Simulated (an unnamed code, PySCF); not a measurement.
# C5H6Se at 4 levels of theory: results, times and hardware

C5H6Se (SMILES C#CC=C[Se]C) has 12 atoms, and is taken here as neutral and with spin multiplicity 1. A run at the CCSD(T)/def2-SVP level (132 basis functions) finished in 24 s in the unnamed code, on 4 threads of an Arm Neoverse V1.

Neighbour distances: C–Se 1.88 to 1.96 Å, C–C 1.22 to 1.42 Å, C–H 1.07 to 1.10 Å. Single points, run with the unnamed code. Each one ran with 4 threads of an Arm Neoverse V1.

| Method | Basis | Energy (hartree) | Correlation energy (hartree) | Wall time | Notes |
| --- | --- | --- | --- | --- | --- |
| MP2 | def2-TZVPP (287 functions) | −2593.72280 | −1.07446 | 7.8 s | 14 frozen orbitals |
| CCSD(T) | def2-SVP (132 functions) | −2593.10818 | −0.97425 | 24 s | 14 frozen orbitals |

No cost ratio is given, since the runs differ in settings.

Another geometry was used too. Neighbour distances: C–Se 1.89 to 1.95 Å, C–C 1.20 to 1.41 Å, C–H 1.05 to 1.09 Å. TDDFT calculation with polarisability, run with PySCF 2.14.0 (with in-house routines). Settings: def2-SVPD (189 functions); density fitting; PBE0 (6 singlets and 2 triplets). Result: lowest singlet excitation 4.48 eV, HOMO–LUMO gap 5.07 eV.

Neighbour distances: C–Se 1.89 to 1.95 Å, C–C 1.20 to 1.41 Å, C–H 1.05 to 1.09 Å. Single point, run with the unnamed code. Settings: def2-SVP (132 functions); no search from other starts. r²SCAN-D4 took 1.7 s on 4 threads of an Arm Neoverse V1. Result: energy −2595.03379 hartree.

The CCSD(T)/def2-SVP run was launched with `dft run input.yaml --threads 4 --pin off --max-ram 7830MiB --events-out events.jsonl --progress --plain --runs-dir runs`.

Each time is the wall time of a single run on a host shared with other jobs, which makes it rough. The unnamed code was a development build of December 2026, and later builds may differ in speed. Unless noted, its times include a search for a lower state from other starts. Results belong to these settings; their convergence is not shown here.
